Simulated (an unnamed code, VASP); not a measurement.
# The cost of calculations on MgAg2GeTe4

The system is a crystal of composition MgAg2GeTe4. A relaxation of cell and atoms at the r²SCAN+rVV10 level (8 atoms, 6×6×6 k mesh) finished in 2.5 min in the unnamed code, on 4 threads of an Intel Xeon Platinum 8488C (Sapphire Rapids).

Starting cell: 8 atoms, space group I-4, edges of 7.669 Å, angles of 131.4°, 131.4° and 71.1°, 31.02 Å³ per atom. Relaxation of cell and atoms, computed with the unnamed code. Settings: plane waves to 500 eV with PAW; a 6×6×6 k mesh; no spin polarisation. r²SCAN+rVV10 took 2.5 min on 4 threads of an Intel Xeon Platinum 8488C (Sapphire Rapids). Result: relaxed volume 31.38 Å³/atom, gap 0.65 eV.

The cell is the same as at the start above. Single point with forces, stress and fields on a grid, computed with VASP 6.6.1. Settings: plane waves to 600 eV with PAW (Ag, Ge_d, Mg, Te); a 6×6×6 k mesh; no spin polarisation; PBEsol. Result: gap 0.22 eV, pressure 0.0 GPa, largest force 0.012 eV/Å.

The r²SCAN+rVV10 run was launched with `dft run input.yaml --threads 4 --pin off --max-ram 4608MiB --backend cpu --events-out ev --progress --plain --runs-dir out`.

Times are wall-clock times, each measured once on a host shared with other jobs, which makes it rough. The times of the unnamed code are those of a development build of December 2026. Gaps are read on the k mesh, which can miss the band edges. Results belong to these settings; their convergence is not shown here.
